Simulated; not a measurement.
# Timings for Ga62AlP64: r²SCAN and HSE06

The system is a supercell of composition Ga62AlP64 with a charge of −3 per cell. A run at the HSE06 level (127 atoms, 1×1×1 shifted k mesh) took 2.2 min, on one NVIDIA H100 GPU and 5 threads of an AMD EPYC 7R13 (Zen 3). Every run below took under five minutes.

Cell: 127 atoms, edges of 15.420 Å, angles of 60°, 20.41 Å³ per atom. Single points with forces, computed with an electronic-structure code. Settings: a 1×1×1 shifted k mesh; no spin polarisation. Each one ran with one NVIDIA H100 GPU and 5 threads of an AMD EPYC 7R13 (Zen 3).

| Method | Basis | Gap (eV) | Largest force (eV/Å) | Wall time |
| --- | --- | --- | --- | --- |
| r²SCAN | PAW (an earlier set), 500 eV | 1.57 | 0.369 | 20 s |
| HSE06 | PAW (an earlier set), 420 eV | 2.00 | 0.300 | 2.2 min |

No ratio is drawn from the two times, since the runs differ in settings. A busy host probably lengthened the run of r²SCAN.

Times are wall-clock times, each measured once on a host shared with other jobs, which makes it rough. Other jobs may have used the GPU too. The program was a development build of December 2026, and later builds may differ in speed. Gaps lie between the cell's highest filled and lowest empty level on the k mesh. The results hold for the settings shown, and need not be converged.
